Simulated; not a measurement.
# SnGeNH5O: results and run times by method

SnGeNH5O (SMILES [NH2][Sn]([OH])=[GeH2]) has 9 atoms, and is taken here as neutral and with spin multiplicity 1. A run at the r²SCAN-D4/def2-SVP level (111 basis functions) took 1.9 s, on 2 threads of an Intel Xeon Platinum 8375C (Ice Lake). Every run below took under ten seconds.

Neighbour distances include: Sn–Ge 2.72 Å, Sn–O 2.04 Å, Sn–N 2.06 Å, Ge–H 1.60 to 1.62 Å. Single points, run with an electronic-structure code. Hardware for each run: 2 threads of an Intel Xeon Platinum 8375C (Ice Lake).

| Method | Basis | Energy (hartree) | HOMO–LUMO gap (eV) | Wall time | Notes |
| --- | --- | --- | --- | --- | --- |
| r²SCAN-D4 | def2-SVP (111 functions) | −2423.92268 | 2.59 | 1.9 s | no search from other starts; core potential |
| HF | STO-3G (60 functions) | −8145.46948 | – | 0.77 s |  |

No ratio is drawn from the two times, since the runs differ in settings.

The r²SCAN-D4/def2-SVP run was launched with `dft run input.yaml --threads 2 --pin off --max-ram 4350MiB --events-out events.jsonl --progress --plain --runs-dir runs`.

Each time is the wall time of a single run on a host shared with other jobs, which makes it rough. The program was a development build of December 2026, and later builds may differ in speed. Unless noted, its times include a search for a lower state from other starts. Results belong to these settings; their convergence is not shown here.
